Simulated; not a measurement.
# What PBE and r²SCAN cost for PtPb3

The system is a crystal of composition PtPb3. A relaxation of cell and atoms at the r²SCAN level (8 atoms, 6×6×10 k mesh) needed 12 min, on 1 thread of an Arm Neoverse V1.

Starting cell: 8 atoms, space group P6_3/mmc, edges of 8.523, 8.523 and 3.886 Å, angles of 90°, 90° and 120°, 30.56 Å³ per atom. Relaxations of cell and atoms, computed with an electronic-structure code. Settings: a 6×6×10 k mesh; no spin polarisation. Hardware for each run: 1 thread of an Arm Neoverse V1.
- PBE (plane waves to 420 eV with PAW): 7.2 min; relaxed volume 31.03 Å³/atom, no gap
- r²SCAN (plane waves to 500 eV with PAW): 12 min; relaxed volume 29.97 Å³/atom, no gap

No ratio is drawn from the two times, since the runs differ in settings.

The r²SCAN run was launched with `dft run input.yaml --threads 1 --pin off --max-ram 2560MiB --backend cpu --events-out ev --progress --plain --runs-dir out`.

Each time is the wall time of a single run on a host shared with other jobs, which makes it rough. The program was a development build of December 2026, and later builds may differ in speed. Results belong to these settings; their convergence is not shown here.
